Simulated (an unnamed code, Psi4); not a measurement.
# The cost of calculations on BNH2OCl

BNH2OCl has 6 atoms, and is taken here as neutral and with spin multiplicity 2. A run at the MP2/def2-SVP level (70 basis functions) needed 1.7 s in Psi4, on 1 thread of an AMD EPYC 9R45 (Zen 5).

Neighbour distances at the start include: B–Cl 1.77 Å, B–O 1.25 Å, B–N 1.51 Å, O–H 0.99 Å. Geometry optimisation, computed with the unnamed code. Settings: def2-SVP (70 functions); unrestricted; B3LYP-D4. Result: energy −616.04666 hartree, dipole 2.47 D.

Another geometry was used too. Neighbour distances include: B–Cl 1.79 Å, B–O 1.36 Å, B–N 1.39 Å, O–H 0.96 Å. Single point, run with Psi4 1.11. Settings: def2-SVP (70 functions); unrestricted; density fitting; density fitting for correlation. MP2 (8 frozen orbitals) took 1.7 s on 1 thread of an AMD EPYC 9R45 (Zen 5). Result: energy −614.99252 hartree, correlation energy −0.52875 hartree.

The MP2 run was launched with `python calc.py`.

Times are wall-clock times, each measured once on a shared host, where other jobs can slow it. The unnamed code was a development build of December 2026. Results belong to these settings; their convergence is not shown here.
